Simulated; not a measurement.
# How long does CCSDT(Q) take for CuH2?

CuH2 has 3 atoms, and is taken here as neutral and with spin multiplicity 2. A run at the CCSDT(Q)/def2-TZVPP level (92 basis functions) needed 41 s, on one NVIDIA H100 GPU and 2 threads of an AMD EPYC 7R13 (Zen 3).

Neighbour distances: Cu–H 1.53 Å. Single points, run with an electronic-structure code.

| Method | Basis | Energy (hartree) | Correlation energy (hartree) | Wall time | Hardware | Notes |
| --- | --- | --- | --- | --- | --- | --- |
| BLYP | def2-QZVPP (160 functions) | −1641.77085 | – | 21 s | 1 × NVIDIA H100 + 2 threads, AMD EPYC 7R13 (Zen 3) | unrestricted |
| PBE | def2-QZVPP (160 functions) | −1641.42588 | – | 19 s | 1 × NVIDIA H100 + 2 threads, AMD EPYC 7R13 (Zen 3) | unrestricted |
| B97M-V | def2-QZVPP (160 functions) | −1641.34019 | – | 28 s | 1 × NVIDIA H100 + 2 threads, AMD EPYC 7R13 (Zen 3) | unrestricted |
| r²SCAN | def2-QZVPP (160 functions) | −1641.66226 | – | 23 s | 1 × NVIDIA H100 + 2 threads, AMD EPYC 7R13 (Zen 3) | unrestricted |
| HF | def2-QZVPP (160 functions) | −1640.09610 | – | 14 s | 1 thread, AMD EPYC 7R13 (Zen 3) | unrestricted |
| B3LYP | def2-QZVPP (160 functions) | −1641.73078 | – | 12 s | 1 × NVIDIA H100 + 2 threads, AMD EPYC 7R13 (Zen 3) | unrestricted |
| PBE0 | def2-QZVPP (160 functions) | −1641.42523 | – | 11 s | 1 × NVIDIA H100 + 2 threads, AMD EPYC 7R13 (Zen 3) | unrestricted |
| ωB97M-V | def2-QZVPP (160 functions) | −1641.57039 | – | 23 s | 1 × NVIDIA H100 + 2 threads, AMD EPYC 7R13 (Zen 3) | unrestricted |
| B2PLYP | def2-QZVPP (160 functions) | −1641.38702 | – | 24 s | 1 × NVIDIA H100 + 2 threads, AMD EPYC 7R13 (Zen 3) | 9 frozen orbitals; unrestricted |
| CCSD(T) | def2-QZVPP (160 functions) | −1640.56877 | −0.47266 | 18 s | 1 × NVIDIA H100 + 2 threads, AMD EPYC 7R13 (Zen 3) | 9 frozen orbitals; unrestricted |
| CCSDT(Q) | def2-TZVPP (92 functions) | −1640.49965 | −0.44555 | 41 s | 1 × NVIDIA H100 + 2 threads, AMD EPYC 7R13 (Zen 3) | 9 frozen orbitals; unrestricted |
| CCSDTQ | def2-SVP (41 functions) | −1640.08124 | −0.27369 | 3.0 min | 1 × NVIDIA H100 + 2 threads, AMD EPYC 7R13 (Zen 3) | 9 frozen orbitals; restricted open-shell |

No ratio to PBE/def2-QZVPP is drawn for the higher levels, because of different settings or searches for a lower state. The T1 diagnostic reaches 0.068, so coupled cluster is less dependable here than usual.

Neighbour distances: Cu–H 1.53 Å. Single points, computed with an electronic-structure code. Settings: def2-TZVP (57 functions); unrestricted; no search from other starts; started from an earlier run. Hardware for each run: 4 threads of an Intel Xeon 6975P-C (Granite Rapids).

| Method | Energy (hartree) | Correlation energy (hartree) | Wall time | Notes |
| --- | --- | --- | --- | --- |
| PBE-D4 | −1641.39808 | – | 0.25 s |  |
| MP2 | −1640.39060 | −0.36926 | 0.20 s | 9 frozen orbitals |
| RPA@PBE | −1640.55228 | −0.60888 | 0.40 s | 9 frozen orbitals |

No ratio to PBE-D4 is drawn for MP2 or RPA@PBE, because of a start from an earlier run.

Another geometry was used too. Neighbour distances: Cu–H 1.55 Å. Single points, run with an electronic-structure code. Settings: STO-3G (20 functions); unrestricted. Hardware for each run: 1 thread of an Arm Neoverse V1.

| Method | Energy (hartree) | Wall time | Notes |
| --- | --- | --- | --- |
| SVWN5 | −1619.77689 | 90 s |  |
| full CI | −1621.66673 | 2.0 min | 5 frozen orbitals |

No cost ratio is given, because of searches for a lower state. ⟨S²⟩ of the unrestricted determinant reaches 1.80, against 0.75 for a pure spin state.

The CCSDT(Q)/def2-TZVPP run was launched with `dft run in.yaml --threads 2 --pin off --events-out ev --progress --plain --max-ram 24576MiB --backend cuda --devices 0, --max-vram 18GiB`.

Each time is the wall time of a single run on a shared host, where other jobs can slow it. Other jobs may have used the GPU too. The program was a development build of December 2026, and later builds may differ in speed. Unless noted, its times include a search for a lower state from other starts. Results belong to these settings; their convergence is not shown here.
